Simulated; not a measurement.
# How long does CCSD(T) take for C2H6ClNOSi?

C2H6ClNOSi (SMILES N[SiH](C=O)CCl) has 12 atoms, and is taken here as neutral and with spin multiplicity 1. A run at the CCSD(T)/def2-TZVPP level (292 basis functions) finished in 4.4 s, on one NVIDIA H100 GPU and 2 threads of an AMD EPYC 7R13 (Zen 3). Every run below took under ten seconds.

Neighbour distances include: C–Cl 1.79 Å, Si–N 1.70 Å, Si–C 1.88 to 1.93 Å, C–O 1.21 Å. Single points, run with an electronic-structure code. Each one ran with one NVIDIA H100 GPU and 2 threads of an AMD EPYC 7R13 (Zen 3).

| Method | Basis | Energy (hartree) | Correlation energy (hartree) | HOMO–LUMO gap (eV) | Dipole (D) | Wall time | Notes |
| --- | --- | --- | --- | --- | --- | --- | --- |
| PBE-D4 | def2-TZVPP (292 functions) | −959.04117 | – | 2.81 | 2.19 | 2.8 s | also forces |
| r²SCAN-D4 | def2-TZVPP (292 functions) | −959.44903 | – | 3.27 | 2.31 | 2.8 s | also forces |
| B3LYP-D4 | def2-TZVPP (292 functions) | −959.67555 | – | 4.97 | 2.30 | 2.8 s | also forces |
| PBE0-D4 | def2-TZVPP (292 functions) | −959.11380 | – | 5.43 | – | 2.2 s |  |
| ωB97X-V | def2-TZVPP (292 functions) | −959.44047 | – | 10.20 | – | 2.9 s |  |
| B2PLYP | def2-TZVPP (292 functions) | −959.20650 | – | – | – | 2.7 s | 14 frozen orbitals |
| MP2 | def2-QZVPP (548 functions) | −958.29673 | −1.16232 | – | – | 5.5 s | 14 frozen orbitals |
| CCSD(T) | def2-TZVPP (292 functions) | −958.27852 | −1.17575 | – | – | 4.4 s | 14 frozen orbitals |

No ratio to PBE-D4/def2-TZVPP is drawn for the higher levels, because of different settings or a GPU on a shared host.

The CCSD(T)/def2-TZVPP run was launched with `dft run in.yaml --threads 2 --pin off --events-out ev --progress --plain --max-ram 22528MiB --backend cuda --devices 0, --max-vram 18GiB`.

Times are wall-clock times, each measured once on a host shared with other jobs, which makes it rough. Other jobs may have used the GPU too. The times of the program are those of a development build of December 2026. Unless noted, its times include a search for a lower state from other starts. The results hold for the settings shown, and need not be converged.
